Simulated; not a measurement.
# The cost of calculations on TaPtGe4

The system is a crystal of composition TaPtGe4. A run at the r²SCAN level (6 atoms, 10×10×4 k mesh) needed 37 s, on 1 thread of an Intel Xeon at 2.7 GHz. Every run below took under five minutes.

Cell: 6 atoms, space group P4/mmm, edges of 3.499, 3.499 and 8.162 Å, angles of 90°, 16.65 Å³ per atom. Single points with forces and stress, computed with an electronic-structure code. Settings: a 10×10×4 k mesh; no spin polarisation. Hardware for each run: 1 thread of an Intel Xeon at 2.7 GHz.

| Method | Basis | Gap (eV) | Pressure (GPa) | Largest force (eV/Å) | Wall time | Notes |
| --- | --- | --- | --- | --- | --- | --- |
| PBE | PAW, 420 eV | none | 0.0 | 0.001 | 95 s | also bands on a path, DOS, Bader charges, populations and fields on a grid |
| r²SCAN | PAW, 500 eV | none | −3.9 | 0.152 | 37 s |  |

No cost ratio is given, since the runs differ in settings.

The r²SCAN run was launched with `dft run input.yaml --threads 1 --pin off --max-ram 2560MiB --backend cpu --events-out ev --progress --plain --runs-dir out`.

Times are wall-clock times, each measured once on a shared host, where other jobs can slow it. The program was a development build of December 2026, and later builds may differ in speed. The results hold for the settings shown, and need not be converged.
